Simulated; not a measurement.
# What PBE and r²SCAN cost for Cs4LiPb4O6

The system is a crystal of composition Cs4LiPb4O6. A run at the r²SCAN level (15 atoms, 5×5×5 k mesh) needed 8.9 min, on 1 thread of an Arm Neoverse V2. Every run below took under ten minutes.

Cell: 15 atoms, space group C2, edges of 8.050, 8.050 and 8.884 Å, angles of 121.5°, 121.5° and 70.5°, 27.79 Å³ per atom. Single points with forces, stress, populations and field gradients, computed with an electronic-structure code. Settings: a 5×5×5 k mesh; no spin polarisation. Each one ran with 1 thread of an Arm Neoverse V2.
- PBE (plane waves to 420 eV with PAW): 4.4 min; no gap, pressure −0.2 GPa, largest force 0.140 eV/Å
- r²SCAN (plane waves to 500 eV with PAW; also fields on a grid): 8.9 min; no gap, pressure −1.9 GPa, largest force 0.451 eV/Å

No cost ratio is given, since the runs differ in settings.

The r²SCAN run was launched with `dft run input.yaml --threads 1 --pin off --max-ram 3072MiB --backend cpu --events-out ev --progress --plain --runs-dir out`.

Each time is the wall time of a single run on a shared host, where other jobs can slow it. The times of the program are those of a development build of December 2026. Results belong to these settings; their convergence is not shown here.
